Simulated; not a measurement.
CH4Al2B: results and run times by method

CH4Al2B has 8 atoms, and is taken here as neutral and with spin multiplicity 2. A run at the r²SCAN-D4/def2-SVP level (84 basis functions) took 3.3 s, on 2 threads of an Intel Xeon Platinum 8259CL (Cascade Lake). Every run below took under ten seconds.

Neighbour distances: Al–C 1.95 to 2.11 Å, Al–B 2.09 Å, B–C 1.38 Å, Al–H 1.55 to 1.56 Å. Single points, run with an electronic-structure code. Settings: unrestricted. Each one ran with 2 threads of an Intel Xeon Platinum 8259CL (Cascade Lake).

Method     Basis                    Energy (hartree)  Wall time  Notes
r²SCAN-D4  def2-SVP (84 functions)  −549.76214        3.3 s      no search from other starts
HF         STO-3G (32 functions)    −541.95493        0.85 s

No cost ratio is given, since the runs differ in settings. ⟨S²⟩ of the unrestricted determinant reaches 1.20, against 0.75 for a pure spin state.

The r²SCAN-D4/def2-SVP run was launched with:
    dft run input.yaml --threads 2 --pin off --max-ram 4350MiB --events-out events.jsonl --progress --plain --runs-dir runs

Each time is the wall time of a single run on a host shared with other jobs, which makes it rough. The program was a development build of December 2026, and later builds may differ in speed. Unless noted, its times include a search for a lower state from other starts. The results hold for the settings shown, and need not be converged.
